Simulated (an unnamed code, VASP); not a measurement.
MgSiSe3: results and run times by method

The system is a crystal of composition MgSiSe3. A relaxation of cell and atoms at the r²SCAN+rVV10 level (10 atoms, 4×4×4 k mesh) took 2.4 min in the unnamed code, on 4 threads of an Arm Neoverse V1.

Starting cell: 10 atoms, space group R3c, edges of 6.849 Å, angles of 56.6°, 20.96 Å³ per atom. Relaxation of cell and atoms, run with the unnamed code. Further output: fields on a grid. Settings: plane waves to 500 eV with PAW; a 4×4×4 k mesh; no spin polarisation. r²SCAN+rVV10 took 2.4 min on 4 threads of an Arm Neoverse V1. Result: relaxed volume 21.38 Å³/atom, gap 0.54 eV.

The cell is the same as at the start above. Single point with forces, stress and fields on a grid, computed with VASP 6.6.1. Settings: plane waves to 600 eV with PAW (Mg, Se, Si); a 4×4×4 k mesh; no spin polarisation; PBEsol. Result: gap 0.52 eV, pressure 0.1 GPa, largest force 0.018 eV/Å.

The r²SCAN+rVV10 run was launched with:
    dft run input.yaml --threads 4 --pin off --max-ram 4608MiB --backend cpu --events-out ev --progress --plain --runs-dir out

Each time is the wall time of a single run on a host shared with other jobs, which makes it rough. The times of the unnamed code are those of a development build of December 2026. Gaps are read on the k mesh, which can miss the band edges. The results hold for the settings shown, and need not be converged.
